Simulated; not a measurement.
The cost of calculations on CCl2GeN

CCl2GeN (SMILES N#[C][Ge]([Cl])[Cl]) has 5 atoms, and is taken here as neutral and with spin multiplicity 2. A run at the CCSD(T)/def2-TZVPP level (194 basis functions) finished in 3.6 min, on 4 threads of an AMD EPYC 7R43 (Zen 3). Every run below took under five minutes.

Neighbour distances: Ge–Cl 2.13 Å, Ge–C 1.93 Å, C–N 1.15 Å. Single points, computed with an electronic-structure code. Settings: unrestricted. Hardware for each run: 4 threads of an AMD EPYC 7R43 (Zen 3).

Method     Basis                       Energy (hartree)  Correlation energy (hartree)  Dipole (D)  Wall time  Notes
BLYP-D4    def2-TZVPP (194 functions)  −3090.41344       –                             –           2.0 s
revPBE-D4  def2-TZVPP (194 functions)  −3090.02620       –                             –           2.0 s
B97M-V     def2-TZVPP (194 functions)  −3089.72554       –                             –           7.5 s
r²SCAN-D4  def2-TZVPP (194 functions)  −3090.24374       –                             2.64        5.5 s      also forces
HSE06-D4   def2-TZVPP (194 functions)  −3089.67329       –                             –           4.8 s
PBE0-D4    def2-TZVPP (194 functions)  −3089.69224       –                             –           4.1 s
ωB97X-V    def2-TZVPP (194 functions)  −3089.99952       –                             –           9.0 s
PBE-QIDH   def2-TZVPP (194 functions)  −3089.17616       –                             –           7.5 s      21 frozen orbitals
MP2        def2-QZVPP (343 functions)  −3088.12139       −1.24729                      –           37 s       21 frozen orbitals
RPA@PBE    def2-TZVPP (194 functions)  −3088.17922       −1.45370                      –           4.0 s      21 frozen orbitals
CCSD(T)    def2-TZVPP (194 functions)  −3087.80225       −0.99852                      –           3.6 min    21 frozen orbitals

No ratio to BLYP-D4/def2-TZVPP is drawn for the higher levels, because of different settings or searches for a lower state.

The CCSD(T)/def2-TZVPP run was launched with:
    dft run in.yaml --threads 4 --pin off --events-out ev --progress --plain --max-ram 10444MiB

Times are wall-clock times, each measured once on a host shared with other jobs, which makes it rough. The times of the program are those of a development build of December 2026. Unless noted, its times include a search for a lower state from other starts. The results hold for the settings shown, and need not be converged.
